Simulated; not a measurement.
# TaN4H7: results and run times by method

TaN4H7 has 12 atoms, and is taken here with a charge of +1 and with spin multiplicity 2. A run at the CCSD(T)/def2-TZVPP level (278 basis functions) took 65 s, on one NVIDIA H100 GPU and 2 threads of an AMD EPYC 7R13 (Zen 3). Every run below took under five minutes.

Neighbour distances: Ta–N 1.77 to 2.00 Å, N–H 1.00 to 1.01 Å. Single points, run with an electronic-structure code. Settings: unrestricted; core potential. Each run used one NVIDIA H100 GPU and 2 threads of an AMD EPYC 7R13 (Zen 3).

| Method | Basis | Energy (hartree) | Correlation energy (hartree) | Wall time | Notes |
| --- | --- | --- | --- | --- | --- |
| PBE-D4 | def2-TZVPP (278 functions) | −279.97435 | – | 16 s |  |
| r²SCAN-D4 | def2-TZVPP (278 functions) | −280.10322 | – | 14 s |  |
| B3LYP-D4 | def2-TZVPP (278 functions) | −280.22301 | – | 8.0 s |  |
| PBE0-D4 | def2-TZVPP (278 functions) | −279.91625 | – | 10 s |  |
| ωB97M-V | def2-TZVPP (278 functions) | −279.98614 | – | 19 s |  |
| B2PLYP | def2-TZVPP (278 functions) | −279.88160 | – | 55 s | 4 frozen orbitals |
| MP2 | def2-QZVPP (519 functions) | −279.54934 | −1.31348 | 64 s | 4 frozen orbitals |
| CCSD(T) | def2-TZVPP (278 functions) | −279.50546 | −1.28097 | 65 s | 4 frozen orbitals |

No ratio to PBE-D4/def2-TZVPP is drawn for the higher levels, because of different settings or searches for a lower state.

The CCSD(T)/def2-TZVPP run was launched with `dft run in.yaml --threads 2 --pin off --events-out ev --progress --plain --max-ram 32768MiB --backend cuda --devices 0, --max-vram 18GiB`.

Times are wall-clock times, each measured once on a shared host, where other jobs can slow it. Other jobs may have used the GPU too. The times of the program are those of a development build of December 2026. Unless noted, its times include a search for a lower state from other starts. Results belong to these settings; their convergence is not shown here.
